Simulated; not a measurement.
# C6H4BrN: results and run times by method

C6H4BrN (SMILES C#Cc1cc(Br)c[nH]1) has 12 atoms, and is taken here as neutral and with spin multiplicity 1. A run at the CCSD(T)/def2-SVP level (150 basis functions) needed 92 s, on 2 threads of an Arm Neoverse V2. Every run below took under five minutes.

Neighbour distances include: C–Br 1.89 Å, C–N 1.37 to 1.38 Å, C–C 1.22 to 1.42 Å, N–H 1.01 Å. Single points, computed with an electronic-structure code. Each one ran with 2 threads of an Arm Neoverse V2.
- MP2 (def2-TZVPP, 321 functions; 16 frozen orbitals): 21 s; energy −2857.82898 hartree, correlation energy −1.40907 hartree
- CCSD(T) (def2-SVP, 150 functions; 16 frozen orbitals): 92 s; energy −2857.03135 hartree, correlation energy −1.24110 hartree

No cost ratio is given, since the runs differ in settings.

Another geometry was used too. Neighbour distances include: C–Br 1.89 Å, C–N 1.36 to 1.37 Å, C–C 1.20 to 1.40 Å, N–H 1.01 Å. Single point, computed with an electronic-structure code. Settings: def2-SVP (150 functions); no search from other starts. r²SCAN-D4 took 2.3 s on 4 threads of an Arm Neoverse V1. Result: energy −2859.18200 hartree.

The CCSD(T)/def2-SVP run was launched with `dft run input.yaml --threads 2 --pin off --max-ram 5220MiB --events-out events.jsonl --progress --plain --runs-dir runs`.

Each time is the wall time of a single run on a shared host, where other jobs can slow it. The times of the program are those of a development build of December 2026. Unless noted, its times include a search for a lower state from other starts. Results belong to these settings; their convergence is not shown here.
